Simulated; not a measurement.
# What HF and r²SCAN cost for AlSi2H6F

AlSi2H6F (SMILES F[SiH2][SiH+][AlH3-]) has 10 atoms, and is taken here as neutral and with spin multiplicity 1. A run at the r²SCAN-D4/def2-SVP level (98 basis functions) took 1.5 s, on 2 threads of an Arm Neoverse V2.

Neighbour distances include: Si–Si 2.34 Å, Al–Si 2.49 Å, Si–F 1.62 Å, Si–H 1.46 to 1.50 Å. Single points, run with an electronic-structure code. Hardware for each run: 2 threads of an Arm Neoverse V2.
- r²SCAN-D4 (def2-SVP, 98 functions; no search from other starts): 1.5 s; energy −924.35738 hartree
- HF (STO-3G, 38 functions): 0.12 s; energy −911.66466 hartree

No ratio is drawn from the two times, since the runs differ in settings.

The r²SCAN-D4/def2-SVP run was launched with `dft run input.yaml --threads 2 --pin off --max-ram 4350MiB --events-out events.jsonl --progress --plain --runs-dir runs`.

Each time is the wall time of a single run on a shared host, where other jobs can slow it. The program was a development build of December 2026, and later builds may differ in speed. Unless noted, its times include a search for a lower state from other starts. Results belong to these settings; their convergence is not shown here.
